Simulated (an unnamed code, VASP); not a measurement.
# What HSE06 cost for Sn11Ge13O48

The system is a periodic cell of composition Sn11Ge13O48. A run at the HSE06 level (72 atoms, 1×1×1 k mesh) finished in 4.5 min in the unnamed code, on 7 threads of an Arm Neoverse V2.

Cell: 72 atoms, space group P1, edges of 9.203, 9.189 and 9.083 Å, angles of 90°, 10.67 Å³ per atom. Single point with forces, populations and analysis of states, run with the unnamed code. Settings: plane waves to 420 eV with PAW; a 1×1×1 k mesh; no spin polarisation. HSE06 took 4.5 min on 7 threads of an Arm Neoverse V2. Result: gap 2.98 eV, largest force 0.188 eV/Å.

The cell is the same as above. Single point with forces and stress, computed with VASP 6.6.1. Settings: plane waves to 600 eV with PAW (Ge_d, O, Sn_d); a 1×1×1 shifted k mesh; no spin polarisation. PBEsol result: gap 4.03 eV, pressure 0.2 GPa, largest force 0.063 eV/Å.

Times are wall-clock times, each measured once on a shared host, where other jobs can slow it. The times of the unnamed code are those of a development build of December 2026. Gaps are read on the k mesh, which can miss the band edges. Results belong to these settings; their convergence is not shown here.
